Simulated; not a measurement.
# BSi2H4Cl: results and run times by method

BSi2H4Cl (SMILES [SiH2+][BH-]=[SiH]Cl) has 8 atoms, and is taken here as neutral and with spin multiplicity 1. A run at the CCSD(T)/def2-SVP level (88 basis functions) needed 5.1 s, on 1 thread of an Intel Xeon 6975P-C (Granite Rapids). Every run below took under ten seconds.

Neighbour distances: Si–Cl 2.07 Å, B–Si 1.87 to 1.88 Å, Si–H 1.48 to 1.49 Å, B–H 1.19 Å. Single points, computed with an electronic-structure code. Each one ran with 1 thread of an Intel Xeon 6975P-C (Granite Rapids).
- PBE0 (def2-TZVPD, 205 functions; also forces): 8.7 s; energy −1066.02197 hartree, HOMO–LUMO gap 3.68 eV, dipole 1.67 D
- MP2 (def2-TZVPP, 213 functions; 16 frozen orbitals): 6.6 s; energy −1064.91532 hartree, correlation energy −0.53687 hartree
- CCSD(T) (def2-SVP, 88 functions; 16 frozen orbitals): 5.1 s; energy −1064.47356 hartree, correlation energy −0.48624 hartree

No ratio to PBE0/def2-TZVPD is drawn for MP2/def2-TZVPP or CCSD(T)/def2-SVP, since the runs differ in settings.

Another geometry was used too. Neighbour distances: Si–Cl 2.07 Å, B–Si 1.86 to 1.87 Å, Si–H 1.47 to 1.48 Å, B–H 1.18 Å. Single point, run with an electronic-structure code. Settings: def2-SVP (88 functions); no search from other starts. r²SCAN-D4 took 1.8 s on 1 thread of an Intel Xeon 6975P-C (Granite Rapids). Result: energy −1065.96193 hartree, HOMO–LUMO gap 2.15 eV.

The CCSD(T)/def2-SVP run was launched with `dft run input.yaml --threads 1 --pin off --max-ram 2610MiB --events-out events.jsonl --progress --plain --runs-dir runs`.

Times are wall-clock times, each measured once on a host shared with other jobs, which makes it rough. The program was a development build of December 2026, and later builds may differ in speed. Unless noted, its times include a search for a lower state from other starts. Results belong to these settings; their convergence is not shown here.
